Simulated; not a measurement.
# What HF and r²SCAN cost for CH3BrSi2

CH3BrSi2 (SMILES [SiH]C=[SiH]Br) has 7 atoms, and is taken here as neutral and with spin multiplicity 1. A run at the r²SCAN-D4/def2-SVP level (97 basis functions) needed 5.4 s, on 1 thread of an AMD EPYC (Zen 3).

Neighbour distances: Si–Br 2.25 Å, Si–C 1.76 to 1.90 Å, Si–H 1.45 to 1.49 Å, C–H 1.09 Å. Single points, run with an electronic-structure code. Each run used 1 thread of an AMD EPYC (Zen 3).

| Method | Basis | Energy (hartree) | HOMO–LUMO gap (eV) | Wall time | Notes |
| --- | --- | --- | --- | --- | --- |
| r²SCAN-D4 | def2-SVP (97 functions) | −3192.38095 | 1.81 | 5.4 s | no search from other starts |
| HF | STO-3G (44 functions) | −3154.90728 | – | 0.94 s |  |

No cost ratio is given, since the runs differ in settings.

The r²SCAN-D4/def2-SVP run was launched with `dft run input.yaml --threads 1 --pin off --max-ram 2610MiB --events-out events.jsonl --progress --plain --runs-dir runs`.

Each time is the wall time of a single run on a host shared with other jobs, which makes it rough. The times of the program are those of a development build of December 2026. Unless noted, its times include a search for a lower state from other starts. The results hold for the settings shown, and need not be converged.
